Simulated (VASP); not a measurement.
# AcSi: results and run times by method

The system is a crystal of composition AcSi. A run at the r²SCAN level (4 atoms, 8×8×8 k mesh) finished in 31 min in VASP, with 1 MPI rank on an Intel Xeon.

Cell: 4 atoms, space group Cmcm, edges of 6.326, 6.326 and 4.098 Å, angles of 90°, 90° and 136°, 28.48 Å³ per atom. Single points with forces, stress and fields on a grid, run with VASP 6.6.1. Settings: an 8×8×8 k mesh; no spin polarisation. Each one ran with 1 MPI rank on an Intel Xeon.
- LDA (plane waves to 500 eV with PAW (Ac, Si)): 3.9 min; no gap, pressure −3.6 GPa, largest force 0.073 eV/Å
- PBE (plane waves to 500 eV with PAW (Ac, Si)): 3.9 min; no gap, pressure 0.0 GPa, largest force 0.006 eV/Å
- r²SCAN (plane waves to 800 eV with PAW (Ac, Si)): 31 min; no gap, pressure 0.4 GPa, largest force 0.008 eV/Å

No ratio to PBE is drawn for r²SCAN, since the runs differ in settings. The time of r²SCAN includes a first step with PBE, which took 7.3 min.

Each step of the r²SCAN run was launched with `mpirun -np 1 vasp_std > vasp.out`.

Each time is the wall time of a single run on a shared host, where other jobs can slow it. The results hold for the settings shown, and need not be converged.
